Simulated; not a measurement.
# The cost of calculations on CH2NaOZn

CH2NaOZn has 6 atoms, and is taken here as neutral and with spin multiplicity 2. A run at the r²SCAN-D4/def2-SVP level (84 basis functions) finished in 3.9 s, on 2 threads of an Arm Neoverse V2. Every run below took under ten seconds.

Neighbour distances include: Na–Zn 2.92 Å, Zn–C 2.08 Å, Na–O 1.98 Å, Na–C 2.83 Å. Single points, run with an electronic-structure code. Settings: unrestricted. Hardware for each run: 2 threads of an Arm Neoverse V2.

| Method | Basis | Energy (hartree) | Wall time | Notes |
| --- | --- | --- | --- | --- |
| r²SCAN-D4 | def2-SVP (84 functions) | −2055.61529 | 3.9 s | no search from other starts |
| HF | STO-3G (39 functions) | −2029.64236 | 4.5 s |  |

No ratio is drawn from the two times, since the runs differ in settings. ⟨S²⟩ of the unrestricted determinant reaches 2.15, against 0.75 for a pure spin state.

The r²SCAN-D4/def2-SVP run was launched with `dft run input.yaml --threads 2 --pin off --max-ram 4350MiB --events-out events.jsonl --progress --plain --runs-dir runs`.

Times are wall-clock times, each measured once on a shared host, where other jobs can slow it. The program was a development build of December 2026, and later builds may differ in speed. Unless noted, its times include a search for a lower state from other starts. The results hold for the settings shown, and need not be converged.
